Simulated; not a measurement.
# What MP2 and CCSD(T) cost for GaSiH3F

GaSiH3F (SMILES F[SiH-][GaH2]) has 6 atoms, and is taken here with a charge of −1 and with spin multiplicity 1. A run at the CCSD(T)/def2-SVPD level (109 basis functions) took 5.4 s, on 2 threads of an Intel Xeon 6975P-C (Granite Rapids).

Neighbour distances: Ga–Si 2.36 Å, Si–F 1.72 Å, Ga–H 1.61 to 1.62 Å, Si–H 1.53 Å. Single points, run with an electronic-structure code. Hardware for each run: 2 threads of an Intel Xeon 6975P-C (Granite Rapids).
- MP2 (def2-TZVPPD, 193 functions; 15 frozen orbitals): 2.5 s; energy −2314.07642 hartree, correlation energy −0.62648 hartree
- CCSD(T) (def2-SVPD, 109 functions; 15 frozen orbitals): 5.4 s; energy −2313.55597 hartree, correlation energy −0.57668 hartree

No cost ratio is given, since the runs differ in settings.

The CCSD(T)/def2-SVPD run was launched with `dft run input.yaml --threads 2 --pin off --max-ram 4350MiB --events-out events.jsonl --progress --plain --runs-dir runs`.

Each time is the wall time of a single run on a host shared with other jobs, which makes it rough. The program was a development build of December 2026, and later builds may differ in speed. Unless noted, its times include a search for a lower state from other starts. Results belong to these settings; their convergence is not shown here.
